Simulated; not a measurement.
# AlBPO at 4 levels of theory: results, times and hardware

AlBPO (SMILES [Al][O][B-]#P) has 4 atoms, and is taken here with a charge of −1 and with spin multiplicity 1. A run at the CCSD(T)/def2-SVPD level (91 basis functions) took 14 s, on 1 thread of an AMD EPYC (Zen 3). Every run below took under a minute.

Neighbour distances: Al–O 1.70 Å, B–P 1.70 Å, B–O 1.34 Å. Single points, run with an electronic-structure code. Each one ran with 1 thread of an AMD EPYC (Zen 3).
- PBE0 (def2-TZVPD, 163 functions; also forces): 16 s; energy −683.65138 hartree, HOMO–LUMO gap 2.16 eV
- MP2 (def2-TZVPPD, 173 functions; 12 frozen orbitals): 18 s; energy −682.87354 hartree, correlation energy −0.53367 hartree
- CCSD(T) (def2-SVPD, 91 functions; 12 frozen orbitals): 14 s; energy −682.51689 hartree, correlation energy −0.49278 hartree

No ratio to PBE0/def2-TZVPD is drawn for MP2/def2-TZVPPD or CCSD(T)/def2-SVPD, since the runs differ in settings. A busy host probably lengthened the runs of MP2/def2-TZVPPD and CCSD(T)/def2-SVPD.

Another geometry was used too. Neighbour distances: Al–O 1.65 Å, B–P 1.66 Å, B–O 1.34 Å. Single point, computed with an electronic-structure code. Settings: def2-SVPD (91 functions); no search from other starts. r²SCAN-D4 took 5.1 s on 1 thread of an AMD EPYC (Zen 3). Result: energy −683.59390 hartree.

The CCSD(T)/def2-SVPD run was launched with `dft run input.yaml --threads 1 --pin off --max-ram 2610MiB --events-out events.jsonl --progress --plain --runs-dir runs`.

Times are wall-clock times, each measured once on a shared host, where other jobs can slow it. The times of the program are those of a development build of December 2026. Unless noted, its times include a search for a lower state from other starts. The results hold for the settings shown, and need not be converged.
